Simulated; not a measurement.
# LaSi11O24 at 4 levels of theory: results, times and hardware

The system is a supercell of composition LaSi11O24 with a charge of +1 per cell. A run at the HSE06 level (36 atoms, 1×1×1 shifted k mesh) finished in 76 s, on 8 threads of an AMD EPYC 7R43 (Zen 3), building on an earlier run.

Cell: 36 atoms, edges of 7.454, 7.454 and 10.042 Å, angles of 70.3°, 70.3° and 71.4°, 13.36 Å³ per atom. Single points with forces, computed with an electronic-structure code. Settings: a 1×1×1 shifted k mesh; spin-polarised; total moment held. Each one ran with 8 threads of an AMD EPYC 7R43 (Zen 3).

| Method | Basis | Gap (eV) | Largest force (eV/Å) | Net moment (μB) | Wall time | Notes |
| --- | --- | --- | --- | --- | --- | --- |
| LDA | PAW (an earlier set), 420 eV | 0.11 | 0.450 | 2.00 | 7.1 s |  |
| PBE | PAW (an earlier set), 550 eV | 0.14 | 0.031 | 2.00 | 8.8 s |  |
| r²SCAN | PAW (an earlier set), 500 eV | 0.21 | 0.727 | 2.00 | 14 s |  |
| HSE06 | PAW (an earlier set), 420 eV | 0.95 | 2.354 | 2.00 | 76 s | started from an earlier run; also populations, field gradients and analysis of states |

No ratio to PBE is drawn for r²SCAN or HSE06, since the runs differ in settings. From LDA to HSE06 the gap goes from 0.11 to 0.95 eV. At one k point in this cell, the results of HSE06 may be off.

The HSE06 run was launched with `dft run input.yaml --threads 8 --pin off --max-ram 18841MiB --backend cpu --events-out ev --progress --plain --runs-dir out`.

Each time is the wall time of a single run on a host shared with other jobs, which makes it rough. The program was a development build of December 2026, and later builds may differ in speed. With spin, its times can include a search for a lower state. Gaps lie between the cell's highest filled and lowest empty level on the k mesh. The 1×1×1 mesh is coarse, and a denser one would cost more. Results belong to these settings; their convergence is not shown here.
